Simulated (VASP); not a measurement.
# BSi3 at 2 levels of theory: results, times and hardware

The system is a crystal of composition BSi3. A relaxation of cell and atoms at the r²SCAN level (4 atoms, 6×6×6 k mesh) finished in 3.7 min in VASP, with 1 MPI rank on a virtual AMD Turin. Every run below took under five minutes.

Starting cell: 4 atoms, space group Pm-3m, edges of 3.684 Å, angles of 90°, 12.50 Å³ per atom. Relaxations of cell and atoms, run with VASP 6.6.1. Settings: no spin polarisation.

| Method | Basis | k mesh | Relaxed volume (Å³/atom) | Gap (eV) | Wall time | Hardware |
| --- | --- | --- | --- | --- | --- | --- |
| PBE | PAW (B, Si), 500 eV | 12×12×12 | 12.25 | none | 50 s | 1 MPI rank, AMD EPYC (Zen 5) |
| r²SCAN | PAW (B, Si), 600 eV | 6×6×6 | 11.74 | none | 3.7 min | 1 MPI rank, virtual AMD Turin |

No ratio is drawn from the two times, since the runs differ in hardware and settings. The time of r²SCAN includes a first step with PBE, which took 23 s. A busy host probably lengthened the run of r²SCAN.

Each step of the r²SCAN run was launched with `mpirun -np 1 vasp_std > vasp.out`.

Times are wall-clock times, each measured once on a shared host, where other jobs can slow it. Results belong to these settings; their convergence is not shown here.
